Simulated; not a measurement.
# C5H5BO2 at 2 levels of theory: results, times and hardware

C5H5BO2 (SMILES O=CC1=CBC=C1O) has 13 atoms, and is taken here as neutral and with spin multiplicity 1. A run at the r²SCAN-D4/def2-SVP level (137 basis functions) took 1.7 s, on 2 threads of an Intel Xeon 6975P-C (Granite Rapids).

Neighbour distances include: C–O 1.21 to 1.34 Å, C–C 1.35 to 1.50 Å, B–C 1.53 to 1.60 Å, O–H 0.97 Å. Single points, run with an electronic-structure code. Hardware for each run: 2 threads of an Intel Xeon 6975P-C (Granite Rapids).
- r²SCAN-D4 (def2-SVP, 137 functions; no search from other starts): 1.7 s; energy −368.29459 hartree, HOMO–LUMO gap 1.77 eV
- HF (STO-3G, 45 functions): 0.22 s; energy −361.89540 hartree

No ratio is drawn from the two times, since the runs differ in settings.

The r²SCAN-D4/def2-SVP run was launched with `dft run input.yaml --threads 2 --pin off --max-ram 5220MiB --events-out events.jsonl --progress --plain --runs-dir runs`.

Each time is the wall time of a single run on a host shared with other jobs, which makes it rough. The times of the program are those of a development build of December 2026. Unless noted, its times include a search for a lower state from other starts. Results belong to these settings; their convergence is not shown here.
